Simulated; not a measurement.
# What PBE and r²SCAN cost for Cs3N4H12F3

The system is a periodic cell of composition Cs3N4H12F3. A run at the r²SCAN level (44 atoms, 3×3×3 k mesh) needed 1.9 min, on 1 thread of an Arm Neoverse V2. Every run below took under five minutes.

Cell: 44 atoms, space group I-43d, edges of 9.081 Å, angles of 109.5°, 13.10 Å³ per atom. Single points with forces, stress, populations and field gradients, run with an electronic-structure code. Settings: a 3×3×3 k mesh; no spin polarisation. Each one ran with 1 thread of an Arm Neoverse V2.

| Method | Basis | Gap (eV) | Pressure (GPa) | Largest force (eV/Å) | Wall time |
| --- | --- | --- | --- | --- | --- |
| PBE | PAW, 420 eV | 4.85 | −0.2 | 0.059 | 65 s |
| r²SCAN | PAW, 500 eV | 5.47 | −2.1 | 0.386 | 1.9 min |

No cost ratio is given, since the runs differ in settings.

The r²SCAN run was launched with `dft run input.yaml --threads 1 --pin off --max-ram 2560MiB --backend cpu --events-out ev --progress --plain --runs-dir out`.

Each time is the wall time of a single run on a shared host, where other jobs can slow it. The program was a development build of December 2026, and later builds may differ in speed. Gaps are read on the k mesh, which can miss the band edges. Results belong to these settings; their convergence is not shown here.
